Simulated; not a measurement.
# What r²SCAN and CCSD(T) cost for C3H10Si3

C3H10Si3 (SMILES C1=C[SiH2][SiH2]C[SiH2]1) has 16 atoms, and is taken here as neutral and with spin multiplicity 1. A run at the CCSD(T)/def2-SVP level (146 basis functions) finished in 19 s, on 4 threads of an Arm Neoverse V1. Every run below took under a minute.

Neighbour distances include: Si–Si 2.36 Å, Si–C 1.89 to 1.90 Å, C–C 1.35 Å, Si–H 1.50 Å. Single points, computed with an electronic-structure code. Each run used 4 threads of an Arm Neoverse V1.

| Method | Basis | Energy (hartree) | Correlation energy (hartree) | Wall time | Notes |
| --- | --- | --- | --- | --- | --- |
| MP2 | def2-TZVPP (359 functions) | −987.15316 | −0.85850 | 12 s | 18 frozen orbitals |
| CCSD(T) | def2-SVP (146 functions) | −986.66652 | −0.80776 | 19 s | 18 frozen orbitals |

No cost ratio is given, since the runs differ in settings.

Another geometry was used too. Neighbour distances include: Si–Si 2.30 Å, Si–C 1.89 to 1.91 Å, C–C 1.33 Å, Si–H 1.47 Å. Single point, run with an electronic-structure code. Settings: def2-SVP (146 functions); no search from other starts. r²SCAN-D4 took 2.3 s on 4 threads of an Arm Neoverse V1. Result: energy −988.29002 hartree.

The CCSD(T)/def2-SVP run was launched with `dft run input.yaml --threads 4 --pin off --max-ram 7830MiB --events-out events.jsonl --progress --plain --runs-dir runs`.

Times are wall-clock times, each measured once on a shared host, where other jobs can slow it. The program was a development build of December 2026, and later builds may differ in speed. Unless noted, its times include a search for a lower state from other starts. The results hold for the settings shown, and need not be converged.
